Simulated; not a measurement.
# BaHf2O4 at 2 levels of theory: results, times and hardware

The system is a crystal of composition BaHf2O4. A run at the r²SCAN level (7 atoms, 8×8×8 k mesh) needed 90 s, on 1 thread of an Intel Xeon Platinum 8259CL (Cascade Lake). Every run below took under five minutes.

Cell: 7 atoms, space group Cmmm, edges of 6.919, 6.919 and 3.976 Å, angles of 90°, 90° and 143.6°, 16.14 Å³ per atom. Single points with forces and stress, computed with an electronic-structure code. Settings: an 8×8×8 k mesh; no spin polarisation. Each run used 1 thread of an Intel Xeon Platinum 8259CL (Cascade Lake).

| Method | Basis | Gap (eV) | Pressure (GPa) | Largest force (eV/Å) | Wall time | Notes |
| --- | --- | --- | --- | --- | --- | --- |
| PBE | PAW, 420 eV | none | 0.0 | 0.007 | 4.3 min | also bands on a path, DOS, Bader charges and populations |
| r²SCAN | PAW, 500 eV | none | −3.1 | 0.185 | 90 s |  |

No cost ratio is given, since the runs differ in settings.

The r²SCAN run was launched with `dft run input.yaml --threads 1 --pin off --max-ram 2560MiB --backend cpu --events-out ev --progress --plain --runs-dir out`.

Each time is the wall time of a single run on a host shared with other jobs, which makes it rough. The program was a development build of December 2026, and later builds may differ in speed. Results belong to these settings; their convergence is not shown here.
